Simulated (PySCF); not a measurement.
C6H12N2: results and run times by method

C6H12N2 (SMILES C=CN1NCCC1C) has 20 atoms, and is taken here as neutral and with spin multiplicity 1. An NMR calculation at the PBE0/pcSseg-1 level (196 basis functions) needed 32 s in PySCF, on 1 thread of an Arm Neoverse V1.

Neighbour distances include: N–N 1.41 Å, C–N 1.39 to 1.46 Å, C–C 1.34 to 1.56 Å, N–H 1.02 Å. NMR calculations, computed with PySCF 2.14.0 (with in-house routines). Settings: pcSseg-1 (196 functions); density fitting. Hardware for each run: 1 thread of an Arm Neoverse V1.

Method  Mean C shielding (ppm)  Mean H shielding (ppm)  HOMO–LUMO gap (eV)  Wall time  Notes
KT2     120.5                   28.43                   4.32                50 s
PBE0    119.2                   28.41                   6.44                32 s       continuum solvent, methanol

No ratio is drawn from the two times, since the runs differ in settings.

Each time is the wall time of a single run on a shared host, where other jobs can slow it. The results hold for the settings shown, and need not be converged.
